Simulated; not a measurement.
# Ta24SO59 at 3 levels of theory: results, times and hardware

The system is a supercell of composition Ta24SO59. A run at the HSE06 level (84 atoms, 1×1×1 k mesh) needed 23 s, on one NVIDIA H100 GPU and 4 threads of an AMD EPYC 7R13 (Zen 3), building on an earlier run.

Cell: 84 atoms, edges of 13.272, 13.272 and 10.709 Å, angles of 90°, 90° and 50.9°, 17.42 Å³ per atom. Single points with forces, run with an electronic-structure code. Settings: a 1×1×1 k mesh; no spin polarisation. Hardware for each run: one NVIDIA H100 GPU and 4 threads of an AMD EPYC 7R13 (Zen 3).
- PBEsol (plane waves to 420 eV with PAW (an earlier set); started from an earlier run): 2.1 s; gap 2.14 eV, largest force 0.021 eV/Å
- r²SCAN (plane waves to 500 eV with PAW (an earlier set)): 4.2 s; gap 2.56 eV, largest force 0.152 eV/Å
- HSE06 (plane waves to 420 eV with PAW (an earlier set); started from an earlier run; also populations and analysis of states): 23 s; gap 3.33 eV, largest force 0.302 eV/Å

No ratio to PBEsol is drawn for r²SCAN or HSE06, since the runs differ in settings. The gap is 1.19 eV wider with HSE06 than with PBEsol.

Each time is the wall time of a single run on a host shared with other jobs, which makes it rough. Other jobs may have used the GPU too. The times of the program are those of a development build of December 2026. Gaps lie between the cell's highest filled and lowest empty level on the k mesh. Results belong to these settings; their convergence is not shown here.
